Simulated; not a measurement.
# BeTl2Al4: results and run times by method

The system is a crystal of composition BeTl2Al4. A run at the r²SCAN level (7 atoms, 6×6×6 k mesh) took 84 s, on 1 thread of an AMD EPYC 7571.

Cell: 7 atoms, space group P3m1, edges of 5.380, 5.380 and 6.647 Å, angles of 90°, 90° and 120°, 23.81 Å³ per atom. Single points with forces and stress, run with an electronic-structure code. Settings: no spin polarisation. Each one ran with 1 thread of an AMD EPYC 7571.

| Method | Basis | k mesh | Gap (eV) | Pressure (GPa) | Largest force (eV/Å) | Wall time |
| --- | --- | --- | --- | --- | --- | --- |
| PBE | PAW, 420 eV | 6×6×4 | none | 0.0 | 0.052 | 35 s |
| r²SCAN | PAW, 500 eV | 6×6×6 | none | −1.1 | 0.097 | 84 s |

No ratio is drawn from the two times, since the runs differ in settings.

The r²SCAN run was launched with `dft run input.yaml --threads 1 --pin off --max-ram 2560MiB --backend cpu --events-out ev --progress --plain --runs-dir out`.

Times are wall-clock times, each measured once on a host shared with other jobs, which makes it rough. The program was a development build of December 2026, and later builds may differ in speed. The results hold for the settings shown, and need not be converged.
